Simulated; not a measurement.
# How long does CCSD(T) take for Si4H4?

Si4H4 has 8 atoms, and is taken here as neutral and with spin multiplicity 3, which need not be its ground state. A run at the CCSD(T)/def2-TZVPP level (224 basis functions) finished in 2.8 min, on 4 threads of an Intel Xeon 6975P-C (Granite Rapids), building on an earlier run. Every run below took under five minutes.

Neighbour distances: Si–Si 2.26 to 2.39 Å, Si–H 1.51 to 1.53 Å. Single points, computed with an electronic-structure code. Settings: unrestricted; no search from other starts; started from an earlier run. Each run used 4 threads of an Intel Xeon 6975P-C (Granite Rapids).

| Method | Basis | Energy (hartree) | Correlation energy (hartree) | Wall time | Notes |
| --- | --- | --- | --- | --- | --- |
| PBE-D4 | def2-TZVP (172 functions) | −1159.72484 | – | 1.4 s |  |
| B97M-V | def2-TZVP (172 functions) | −1160.01068 | – | 4.7 s |  |
| r²SCAN-D4 | def2-TZVP (172 functions) | −1160.19970 | – | 2.9 s |  |
| PBE0-D4 | def2-TZVP (172 functions) | −1159.82601 | – | 2.9 s |  |
| B2PLYP | def2-TZVP (172 functions) | −1159.79785 | – | 4.1 s | 20 frozen orbitals |
| MP2 | def2-TZVP (172 functions) | −1158.38097 | −0.39862 | 1.6 s | 20 frozen orbitals |
| CCSD(T) | def2-TZVPP (224 functions) | −1158.49814 | −0.51499 | 2.8 min | 20 frozen orbitals |

No ratio to PBE-D4/def2-TZVP is drawn for the higher levels, because of different settings or a start from an earlier run. ⟨S²⟩ of the unrestricted determinant reaches 2.43, against 2.00 for a pure spin state. The T1 diagnostic reaches 0.058, so coupled cluster is less dependable here than usual.

The CCSD(T)/def2-TZVPP run was launched with `dft run in.yaml --threads 4 --pin off --events-out ev --progress --plain --max-ram 4787MiB`.

Times are wall-clock times, each measured once on a shared host, where other jobs can slow it. The times of the program are those of a development build of December 2026. Results belong to these settings; their convergence is not shown here.
